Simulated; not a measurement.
# What r²SCAN and CCSD(T) cost for C4H8O2Se

C4H8O2Se (SMILES COC(=O)C(C)[SeH]) has 15 atoms, and is taken here as neutral and with spin multiplicity 1. A run at the CCSD(T)/def2-SVP level (156 basis functions) finished in 52 s, on 4 threads of an Intel Xeon Platinum 8175M (Skylake). Every run below took under a minute.

Neighbour distances include: C–Se 1.99 Å, C–O 1.21 to 1.43 Å, C–C 1.51 to 1.52 Å, Se–H 1.47 Å. Single points, computed with an electronic-structure code. Hardware for each run: 4 threads of an Intel Xeon Platinum 8175M (Skylake).

| Method | Basis | Energy (hartree) | Correlation energy (hartree) | Wall time | Notes |
| --- | --- | --- | --- | --- | --- |
| MP2 | def2-TZVPP (346 functions) | −2707.24446 | −1.41571 | 16 s | 15 frozen orbitals |
| CCSD(T) | def2-SVP (156 functions) | −2706.42196 | −1.24476 | 52 s | 15 frozen orbitals |

No ratio is drawn from the two times, since the runs differ in settings.

Another geometry was used too. Neighbour distances include: C–Se 2.00 Å, C–O 1.20 to 1.42 Å, C–C 1.51 Å, Se–H 1.45 Å. Single point, run with an electronic-structure code. Settings: def2-SVP (156 functions); no search from other starts. r²SCAN-D4 took 2.6 s on 4 threads of an Intel Xeon Platinum 8175M (Skylake). Result: energy −2708.55438 hartree.

The CCSD(T)/def2-SVP run was launched with `dft run input.yaml --threads 4 --pin off --max-ram 7830MiB --events-out events.jsonl --progress --plain --runs-dir runs`.

Times are wall-clock times, each measured once on a host shared with other jobs, which makes it rough. The times of the program are those of a development build of December 2026. Unless noted, its times include a search for a lower state from other starts. Results belong to these settings; their convergence is not shown here.
